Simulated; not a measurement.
# The cost of calculations on C2H6O3

C2H6O3 (SMILES OCOCO) has 11 atoms, and is taken here as neutral and with spin multiplicity 1. A run at the CCSD(T)/def2-TZVPP level (239 basis functions) took 2.6 min, on 4 threads of an Arm Neoverse V1.

Neighbour distances: C–O 1.39 to 1.41 Å, O–H 0.96 Å, C–H 1.09 to 1.10 Å. Single points, run with an electronic-structure code. Each run used 4 threads of an Arm Neoverse V1.

| Method | Basis | Energy (hartree) | Correlation energy (hartree) | HOMO–LUMO gap (eV) | Dipole (D) | Wall time | Notes |
| --- | --- | --- | --- | --- | --- | --- | --- |
| PBE-D4 | def2-TZVPP (239 functions) | −305.27299 | – | 6.32 | 1.64 | 2.1 s | also forces |
| r²SCAN-D4 | def2-TZVPP (239 functions) | −305.45169 | – | 7.37 | 1.68 | 3.8 s | also forces |
| PBE0-D4 | def2-TZVPP (239 functions) | −305.28024 | – | 8.88 | – | 2.2 s |  |
| ωB97M-V | def2-TZVPP (239 functions) | −305.50215 | – | 12.80 | 1.71 | 9.0 s | also forces |
| ωB97X-V | def2-TZVPP (239 functions) | −305.51153 | – | 13.33 | – | 6.5 s |  |
| B2PLYP | def2-TZVPP (239 functions) | −305.39105 | – | – | – | 4.4 s | 5 frozen orbitals |
| MP2 | def2-QZVPP (465 functions) | −305.08724 | −1.14171 | – | – | 20 s | 5 frozen orbitals |
| CCSD(T) | def2-TZVPP (239 functions) | −305.05758 | −1.12633 | – | – | 2.6 min | 5 frozen orbitals |

At the same numerical settings on the same kind of machine, r²SCAN-D4/def2-TZVPP took about 1.8 times as long as PBE-D4/def2-TZVPP, and ωB97M-V/def2-TZVPP about 4.3 times. No ratio to PBE-D4/def2-TZVPP is drawn for the other higher levels, since the runs differ in settings.

The CCSD(T)/def2-TZVPP run was launched with `dft run in.yaml --threads 4 --pin off --events-out ev --progress --plain --max-ram 10444MiB`.

Times are wall-clock times, each measured once on a shared host, where other jobs can slow it. The program was a development build of December 2026, and later builds may differ in speed. Unless noted, its times include a search for a lower state from other starts. The results hold for the settings shown, and need not be converged.
